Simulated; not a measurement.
# Timings for Li9N3: PBE, CCSD(T) and more

Li9N3 has 12 atoms, and is taken here as neutral and with spin multiplicity 1. A run at the CCSD(T)/def2-TZVP level (219 basis functions) needed 13 min, on 4 threads of an Arm Neoverse V2, building on an earlier run.

Neighbour distances: N–N 1.20 Å, Li–N 1.83 to 2.42 Å, Li–Li 2.54 to 3.08 Å. Single points, computed with an electronic-structure code. Settings: def2-TZVP (219 functions); no search from other starts; started from an earlier run. Each run used 4 threads of an Arm Neoverse V2.

| Method | Energy (hartree) | Correlation energy (hartree) | HOMO–LUMO gap (eV) | Dipole (D) | Wall time | Notes |
| --- | --- | --- | --- | --- | --- | --- |
| PBE-D4 | −231.72971 | – | 0.43 | 2.71 | 3.7 s | also forces |
| r²SCAN-D4 | −231.96342 | – | 0.52 | – | 6.5 s |  |
| CAM-B3LYP-D4 | −231.88240 | – | 2.53 | – | 11 s |  |
| PBE0-D4 | −231.72767 | – | 1.32 | – | 6.5 s |  |
| B2PLYP | −231.90694 | – | – | – | 7.5 s | 3 frozen orbitals |
| CCSD(T) | −231.60476 | −1.15762 | – | – | 13 min | 3 frozen orbitals |

No ratio to PBE-D4 is drawn for the higher levels, since the runs differ in settings.

The CCSD(T) run was launched with `dft run in.yaml --threads 4 --pin off --events-out ev --progress --plain --max-ram 4787MiB`.

Each time is the wall time of a single run on a host shared with other jobs, which makes it rough. The times of the program are those of a development build of December 2026. The results hold for the settings shown, and need not be converged.
